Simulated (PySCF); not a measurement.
C6H12Si at 2 levels of theory: results, times and hardware

C6H12Si (SMILES C1CC(C2CC2)[SiH2]1) has 19 atoms, and is taken here as neutral and with spin multiplicity 1. A TDDFT calculation at the PBE0/def2-SVPD level (240 basis functions) needed 49 s in PySCF, on 1 thread of an Arm Neoverse V1. Every run below took under a minute.

Neighbour distances: Si–C 1.91 to 1.92 Å, C–C 1.50 to 1.55 Å, Si–H 1.46 Å, C–H 1.08 to 1.10 Å. TDDFT calculations with polarisability, computed with PySCF 2.14.0 (with in-house routines). Settings: density fitting. Each run used 1 thread of an Arm Neoverse V1.

Method  Basis                      Lowest singlet excitation (eV)  HOMO–LUMO gap (eV)  Wall time  Notes
PW91    6-311G** (206 functions)   5.91                            5.80                55 s       6 singlets; Tamm–Dancoff
PBE0    def2-SVPD (240 functions)  6.63                            7.82                49 s       6 singlets and 2 triplets; also fields on a grid

No ratio is drawn from the two times, since the runs differ in settings.

Each time is the wall time of a single run on a host shared with other jobs, which makes it rough. The results hold for the settings shown, and need not be converged.
